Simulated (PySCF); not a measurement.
# How long does B3LYP take for C4H4Sm?

C4H4Sm has 9 atoms, and is taken here as neutral and with spin multiplicity 1. A run at the B3LYP level (107 basis functions) took 6.6 s in PySCF, on 2 threads of an Arm Neoverse V1, building on an earlier run. Every run below took under a minute.

Neighbour distances: Sm–C 2.51 to 2.68 Å, C–C 1.44 to 1.51 Å, C–H 1.10 Å. Single points with forces, run with PySCF 2.14.0. Settings: Sm lcecp-0-SVP with ECP52, C def2-SVP, H def2-SVP (107 functions); density fitting; 6 f electrons in the core, outside the multiplicity; started from an earlier run. Each run used 2 threads of an Arm Neoverse V1.
- BLYP: 7.6 s; energy −183.33586 hartree, HOMO–LUMO gap 0.59 eV, dipole 7.33 D
- revPBE: 7.3 s; energy −183.44718 hartree, HOMO–LUMO gap 0.70 eV, dipole 7.85 D
- TPSS: 10 s; energy −183.49079 hartree, HOMO–LUMO gap 0.80 eV, dipole 8.21 D
- B3LYP: 6.6 s; energy −183.44987 hartree, HOMO–LUMO gap 1.58 eV, dipole 8.38 D

No ratio to BLYP is drawn for TPSS or B3LYP, because of a start from an earlier run.

The B3LYP run was launched with `OMP_NUM_THREADS=2 python run.py`.

Each time is the wall time of a single run on a shared host, where other jobs can slow it. The results hold for the settings shown, and need not be converged.
